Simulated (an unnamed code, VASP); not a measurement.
# How long does r²SCAN take for Ta3Al4N4?

The system is an interface cell of composition Ta3Al4N4. A run at the r²SCAN+rVV10 level (11 atoms, 15×15×1 k mesh) needed 30 min in VASP, with 1 MPI rank on an AMD EPYC (Zen 5).

Cell: 11 atoms, edges of 2.926, 2.926 and 28.504 Å, angles of 90°, 90° and 120°. Single point with forces and fields on a grid, run with the unnamed code. Settings: plane waves to 420 eV with PAW (an earlier set); a 21×21×1 k mesh; no spin polarisation; PBEsol. Result: no gap, largest force 0.060 eV/Å.

Another structure of this composition: 11 atoms, edges of 2.933, 2.933 and 28.677 Å, angles of 90°, 90° and 120°. Single point with forces and stress, computed with VASP 6.6.1. Settings: plane waves to 580 eV with PAW (Al, N, Ta_pv); a 15×15×1 k mesh; no spin polarisation. r²SCAN+rVV10 took 30 min with 1 MPI rank on an AMD EPYC (Zen 5). Result: no gap, largest force 0.178 eV/Å.

The time of r²SCAN+rVV10 includes a first step with PBE, which took 13 min.

Each step of the r²SCAN+rVV10 run was launched with `mpirun -np 1 vasp_std > vasp.out`.

Each time is the wall time of a single run on a shared host, where other jobs can slow it. The unnamed code was a development build of December 2026. Results belong to these settings; their convergence is not shown here.
